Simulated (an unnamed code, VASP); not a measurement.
# TiCu2N2: results and run times by method

The system is a crystal of composition TiCu2N2. A relaxation of cell and atoms at the r²SCAN+rVV10 level (10 atoms, 6×6×6 k mesh) took 43 s in the unnamed code, on 4 threads of an Arm Neoverse V2.

Starting cell: 10 atoms, space group I4/mcm, edges of 5.175 Å, angles of 105.9°, 105.9° and 117°, 10.53 Å³ per atom. Relaxation of cell and atoms, computed with the unnamed code. Settings: plane waves to 500 eV with PAW; a 6×6×6 k mesh; no spin polarisation. r²SCAN+rVV10 took 43 s on 4 threads of an Arm Neoverse V2. Result: relaxed volume 10.61 Å³/atom, no gap.

The cell is the same as at the start above. Single point with forces and stress, computed with VASP 6.6.1. Settings: plane waves to 600 eV with PAW (Cu, N, Ti_sv); a 6×6×6 k mesh; no spin polarisation; PBEsol. Result: no gap, pressure 0.4 GPa, largest force 0.012 eV/Å.

The r²SCAN+rVV10 run was launched with `dft run input.yaml --threads 4 --pin off --max-ram 4608MiB --backend cpu --events-out ev --progress --plain --runs-dir out`.

Each time is the wall time of a single run on a host shared with other jobs, which makes it rough. The unnamed code was a development build of December 2026, and later builds may differ in speed. Results belong to these settings; their convergence is not shown here.
